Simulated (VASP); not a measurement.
What PBEsol and HSE06 cost for Sn2Te2

The system is an interface cell of composition Sn2Te2. A run at the HSE06 level (4 atoms, 4×4×2 k mesh) took 30 min in VASP, with 1 MPI rank on an Intel Xeon.

Cell: 4 atoms, edges of 4.444, 4.444 and 6.296 Å, angles of 90°. Single points with forces and stress, run with VASP 6.6.1. Settings: no spin polarisation.

Method  Basis                   k mesh  Gap (eV)  Wall time  Hardware
PBEsol  PAW (Sn_d, Te), 400 eV  6×6×4   0.16      32 s       1 MPI rank, Intel Xeon (Emerald Rapids)
r²SCAN  PAW (Sn_d, Te), 440 eV  4×4×2   0.01      68 s       1 MPI rank, Intel Xeon (Emerald Rapids)
HSE06   PAW (Sn_d, Te), 400 eV  4×4×2   0.04      30 min     1 MPI rank, Intel Xeon

No ratio to PBEsol is drawn for r²SCAN or HSE06, since the runs differ in hardware or settings. The times of r²SCAN and HSE06 include a first step with PBE, which took 14 s and 21 s.

Each step of the HSE06 run was launched with:
    mpirun -np 1 vasp_std > vasp.out

Times are wall-clock times, each measured once on a shared host, where other jobs can slow it. Gaps lie between the cell's highest filled and lowest empty level on the k mesh. Results belong to these settings; their convergence is not shown here.
